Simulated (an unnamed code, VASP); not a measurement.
# Timings for B23O36: PBEsol, HSE06 and more

The system is a supercell of composition B23O36 with a charge of −2 per cell. A run at the HSE06 level (59 atoms, 1×1×1 shifted k mesh) finished in 33 s in the unnamed code, on one NVIDIA H100 GPU and 2 threads of an AMD EPYC 7R13 (Zen 3), building on an earlier run.

Cell: 59 atoms, edges of 11.257, 11.257 and 9.429 Å, angles of 131.3°, 131.3° and 84°, 9.29 Å³ per atom. Single points with forces, computed with the unnamed code. Settings: a 1×1×1 shifted k mesh; spin-polarised; total moment held.

| Method | Basis | Gap (eV) | Largest force (eV/Å) | Net moment (μB) | Wall time | Hardware | Notes |
| --- | --- | --- | --- | --- | --- | --- | --- |
| PBEsol | PAW (an earlier set), 420 eV | 0.49 | 0.010 | 1.00 | 2.4 s | 8 threads, Intel Xeon 6975P-C (Granite Rapids) | started from an earlier run |
| r²SCAN | PAW (an earlier set), 500 eV | 1.07 | 0.933 | 1.00 | 6.3 s | 1 × NVIDIA H100 + 2 threads, AMD EPYC 7R13 (Zen 3) |  |
| HSE06 | PAW (an earlier set), 420 eV | 2.41 | 1.489 | 1.00 | 33 s | 1 × NVIDIA H100 + 2 threads, AMD EPYC 7R13 (Zen 3) | started from an earlier run; also populations, field gradients and analysis of states |

No ratio to PBEsol is drawn for r²SCAN or HSE06, since the runs differ in hardware and settings. From PBEsol to HSE06 the gap goes from 0.49 to 2.41 eV.

Cell: 59 atoms, edges of 11.257, 11.257 and 9.429 Å, angles of 131.3°, 131.3° and 84°, 9.29 Å³ per atom. Its atoms' positions may differ from those above. Single points with forces, stress and populations, run with VASP 6.6.1. Settings: a 1×1×1 k mesh; spin-polarised; total moment held.

| Method | Basis | Largest force (eV/Å) | Net moment (μB) | Hardware | Notes |
| --- | --- | --- | --- | --- | --- |
| PBEsol | PAW (B, O), 520 eV | 0.182 | 1.00 | 1 MPI rank, AMD EPYC (Zen 5) |  |
| r²SCAN | PAW (B, O), 580 eV | 1.026 | 1.00 | 1 MPI rank, Intel Xeon |  |
| HSE06 | PAW (B, O), 520 eV | 1.557 | 1.00 | 1 × NVIDIA H100 + 4 MPI ranks, AMD EPYC 7R13 (Zen 3) | PRECFOCK = Fast; also fields on a grid |

Each step of the HSE06 (VASP) run was launched with `mpirun -np 4 vasp_gam > vasp.out`.

Times are wall-clock times, each measured once on a shared host, where other jobs can slow it. Other jobs may have used the GPU too. The unnamed code was a development build of December 2026, and later builds may differ in speed. With spin, its times can include a search for a lower state. Gaps lie between the cell's highest filled and lowest empty level on the k mesh. The 1×1×1 mesh is coarse, and a denser one would cost more. The results hold for the settings shown, and need not be converged.
